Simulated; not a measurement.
# Timings for Ga9As9: PBE, HSE06 and more

The system is a slab of composition Ga9As9. A run at the HSE06 level (18 atoms, 6×4×1 k mesh) took 51 s, on one NVIDIA H100 GPU and 2 threads of an AMD EPYC 7R13 (Zen 3). Every run below took under five minutes.

Cell: 18 atoms, edges of 4.063, 5.746 and 30.252 Å, angles of 90°. Single points, run with an electronic-structure code. Settings: plane waves to 420 eV with PAW (an earlier set); no spin polarisation. Each one ran with one NVIDIA H100 GPU and 2 threads of an AMD EPYC 7R13 (Zen 3).

| Method | k mesh | Gap (eV) | Largest force (eV/Å) | Wall time | Notes |
| --- | --- | --- | --- | --- | --- |
| PBE | 10×8×1 | 0.67 | 0.012 | 10 s | also forces |
| HSE06 | 6×4×1 | 1.40 | – | 51 s |  |

No ratio is drawn from the two times, since the runs differ in settings.

Another structure of this composition, at the start: 18 atoms, edges of 3.992, 5.645 and 29.966 Å, angles of 90°. Relaxation of the atoms, run with an electronic-structure code. Settings: plane waves to 500 eV with PAW (an earlier set); an 8×6×1 k mesh; no spin polarisation. r²SCAN+rVV10 took 60 s on one NVIDIA H100 GPU and 2 threads of an AMD EPYC 7R13 (Zen 3). Result: gap 1.11 eV.

Times are wall-clock times, each measured once on a shared host, where other jobs can slow it. Other jobs may have used the GPU too. The program was a development build of December 2026, and later builds may differ in speed. Gaps lie between the cell's highest filled and lowest empty level on the k mesh. Results belong to these settings; their convergence is not shown here.
